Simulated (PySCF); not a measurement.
# The cost of calculations on InSiH4OF

InSiH4OF (SMILES [F][InH][O][SiH3]) has 8 atoms, and is taken here as neutral and with spin multiplicity 1. A run at the PBE0/def2-SVP level (92 basis functions) took 44 s in PySCF, on 1 thread of an Intel Xeon at 2.7 GHz. Every run below took under five minutes.

Neighbour distances include: In–F 1.95 Å, In–O 1.94 Å, Si–O 1.62 Å, In–H 1.68 Å. Single points with forces, run with PySCF 2.14.0. Settings: core potential. Hardware for each run: 1 thread of an Intel Xeon at 2.7 GHz.

| Method | Basis | Energy (hartree) | HOMO–LUMO gap (eV) | Dipole (D) | Wall time |
| --- | --- | --- | --- | --- | --- |
| BLYP | def2-SVPD (134 functions) | −656.86278 | 4.53 | 2.16 | 75 s |
| HF | def2-SVP (92 functions) | −654.59703 | 13.07 | 2.13 | 16 s |
| PBE0 | def2-SVP (92 functions) | −656.60924 | 7.02 | 1.99 | 44 s |

With matching settings and hardware, PBE0/def2-SVP took about 2.7 times as long as HF/def2-SVP.

The PBE0/def2-SVP run was launched with `OMP_NUM_THREADS=1 python job.py`.

Times are wall-clock times, each measured once on a shared host, where other jobs can slow it. Results belong to these settings; their convergence is not shown here.
